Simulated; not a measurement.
BSb2: results and run times by method

BSb2 has 3 atoms, and is taken here with a charge of −1 and with spin multiplicity 1. A run at the PBE0-D4/def2-TZVPD level (149 basis functions) finished in 8.5 s, on 4 threads of an Arm Neoverse V2, building on an earlier run.

Neighbour distances: Sb–Sb 2.67 Å, B–Sb 2.14 Å. Single points, computed with an electronic-structure code. Settings: def2-TZVPD (149 functions); no search from other starts; core potential; started from an earlier run. Each run used 4 threads of an Arm Neoverse V2.

Method     Energy (hartree)  HOMO–LUMO gap (eV)  Wall time  Notes
LDA        −504.30770        –                   0.80 s
PBE-D4     −505.26813        –                   1.9 s      also forces
r²SCAN-D4  −505.47256        –                   4.8 s
BHLYP-D4   −505.15461        2.46                3.8 s
PBE0-D4    −505.27594        0.97                8.5 s

No ratio to PBE-D4 is drawn for r²SCAN-D4, BHLYP-D4 or PBE0-D4, since the runs differ in settings. The highest filled level lies above zero in at least one run, where the extra charge is then held only by the finite basis.

The PBE0-D4 run was launched with:
    dft run in.yaml --threads 4 --pin off --events-out ev --progress --plain --max-ram 3916MiB

Each time is the wall time of a single run on a shared host, where other jobs can slow it. The program was a development build of December 2026, and later builds may differ in speed. The results hold for the settings shown, and need not be converged.
